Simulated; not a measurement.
What PBE and RPA@PBE cost for C5H12AsCu

C5H12AsCu has 19 atoms, and is taken here as neutral and with spin multiplicity 1. A run at the RPA@PBE/def2-TZVP level (320 basis functions) needed 5.5 s, on 4 threads of an AMD EPYC 9R45 (Zen 5), building on an earlier run. Every run below took under ten seconds.

Neighbour distances include: Cu–As 2.31 Å, C–As 1.96 Å, Cu–C 1.90 Å, C–C 1.35 Å. Single points, run with an electronic-structure code. Settings: no search from other starts. Each run used 4 threads of an AMD EPYC 9R45 (Zen 5).

Method     Basis                      Energy (hartree)  Correlation energy (hartree)  HOMO–LUMO gap (eV)  Wall time  Notes
PBE-D4     def2-TZVP (320 functions)  −4073.38005       –                             3.59                1.8 s      started from an earlier run
r²SCAN-D4  def2-TZVP (320 functions)  −4074.07972       –                             3.85                3.2 s      started from an earlier run
HF         6-31G (123 functions)      −4068.68509       –                             10.20               0.70 s
B3LYP-D4   6-31G (123 functions)      −4073.54832       –                             4.58                1.1 s
PBE0-D4    def2-TZVP (320 functions)  −4073.46477       –                             5.50                3.9 s      started from an earlier run
PBE-QIDH   def2-TZVP (320 functions)  −4072.80802       –                             –                   6.0 s      23 frozen orbitals; started from an earlier run
MP2        def2-TZVP (320 functions)  −4071.07605       −1.58697                      –                   4.2 s      23 frozen orbitals; started from an earlier run
RPA@PBE    def2-TZVP (320 functions)  −4071.77113       −2.40038                      –                   5.5 s      23 frozen orbitals; started from an earlier run

No ratio to PBE-D4/def2-TZVP is drawn for the higher levels, because of different settings or a start from an earlier run.

The RPA@PBE/def2-TZVP run was launched with:
    dft run in.yaml --threads 4 --pin off --events-out ev --progress --plain --max-ram 4787MiB

Each time is the wall time of a single run on a host shared with other jobs, which makes it rough. The program was a development build of December 2026, and later builds may differ in speed. The results hold for the settings shown, and need not be converged.
